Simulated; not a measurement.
# Timings for C2H8AlNO: BLYP, CCSD(T) and more

C2H8AlNO has 13 atoms, and is taken here as neutral and with spin multiplicity 1. A run at the CCSD(T)/def2-TZVPP level (278 basis functions) needed 2.0 min, on 4 threads of a virtual AMD Turin. Every run below took under five minutes.

Neighbour distances include: Al–O 1.93 Å, Al–C 1.95 Å, C–O 1.45 to 1.49 Å, C–N 1.41 Å. Single points, computed with an electronic-structure code. Each run used 4 threads of a virtual AMD Turin.

| Method | Basis | Energy (hartree) | Correlation energy (hartree) | HOMO–LUMO gap (eV) | Dipole (D) | Wall time | Notes |
| --- | --- | --- | --- | --- | --- | --- | --- |
| BLYP-D4 | def2-TZVPP (278 functions) | −453.43719 | – | 5.17 | – | 2.4 s |  |
| revPBE-D4 | def2-TZVPP (278 functions) | −453.39908 | – | 5.21 | – | 2.7 s |  |
| B97M-V | def2-TZVPP (278 functions) | −453.40948 | – | 5.65 | – | 7.0 s |  |
| r²SCAN-D4 | def2-TZVPP (278 functions) | −453.34965 | – | 5.81 | 2.35 | 4.7 s | also forces |
| CAM-B3LYP-D4 | def2-TZVPP (278 functions) | −453.41392 | – | 9.48 | – | 3.8 s |  |
| HSE06-D4 | def2-TZVPP (278 functions) | −453.12280 | – | 6.43 | – | 3.6 s |  |
| PBE0-D4 | def2-TZVPP (278 functions) | −453.14083 | – | 7.20 | – | 3.6 s |  |
| PBE-QIDH | def2-TZVPP (278 functions) | −453.01669 | – | – | – | 6.5 s | 9 frozen orbitals |
| MP2 | def2-QZVPP (538 functions) | −452.64707 | −0.94738 | – | – | 24 s | 9 frozen orbitals |
| RPA@PBE | def2-TZVPP (278 functions) | −453.08899 | −1.46769 | – | – | 6.5 s | 9 frozen orbitals |
| CCSD(T) | def2-TZVPP (278 functions) | −452.64697 | −0.96465 | – | – | 2.0 min | 9 frozen orbitals |

With matching settings and hardware, PBE-QIDH/def2-TZVPP took about 2.8 times as long as BLYP-D4/def2-TZVPP, RPA@PBE/def2-TZVPP about 2.8 times and CCSD(T)/def2-TZVPP about 50 times. No ratio to BLYP-D4/def2-TZVPP is drawn for r²SCAN-D4/def2-TZVPP or MP2/def2-QZVPP, since the runs differ in settings.

The CCSD(T)/def2-TZVPP run was launched with `dft run in.yaml --threads 4 --pin off --events-out ev --progress --plain --max-ram 10444MiB`.

Each time is the wall time of a single run on a host shared with other jobs, which makes it rough. The program was a development build of December 2026, and later builds may differ in speed. Unless noted, its times include a search for a lower state from other starts. Results belong to these settings; their convergence is not shown here.
